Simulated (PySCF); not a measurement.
Timings for C3H16Si5: KT2 and X3LYP

C3H16Si5 (SMILES [SiH3][SiH]1C[SiH2]C[SiH]([SiH3])C1) has 24 atoms, and is taken here as neutral and with spin multiplicity 1. An NMR calculation at the X3LYP/pcSseg-1 level (251 basis functions) finished in 92 s in PySCF, on 1 thread of an Arm Neoverse N1. Every run below took under five minutes.

Neighbour distances: Si–Si 2.32 Å, Si–C 1.90 to 1.91 Å, Si–H 1.47 to 1.48 Å, C–H 1.09 Å. NMR calculations, run with PySCF 2.14.0 (with in-house routines). Settings: pcSseg-1 (251 functions); density fitting. Hardware for each run: 1 thread of an Arm Neoverse N1.

Method  Mean C shielding (ppm)  Mean H shielding (ppm)  HOMO–LUMO gap (eV)  Wall time  Notes
KT2     190.1                   29.20                   5.46                69 s       continuum solvent, benzene
X3LYP   187.9                   29.54                   7.21                92 s       continuum solvent, methanol

No ratio is drawn from the two times, since the runs differ in settings.

Each time is the wall time of a single run on a shared host, where other jobs can slow it. The results hold for the settings shown, and need not be converged.
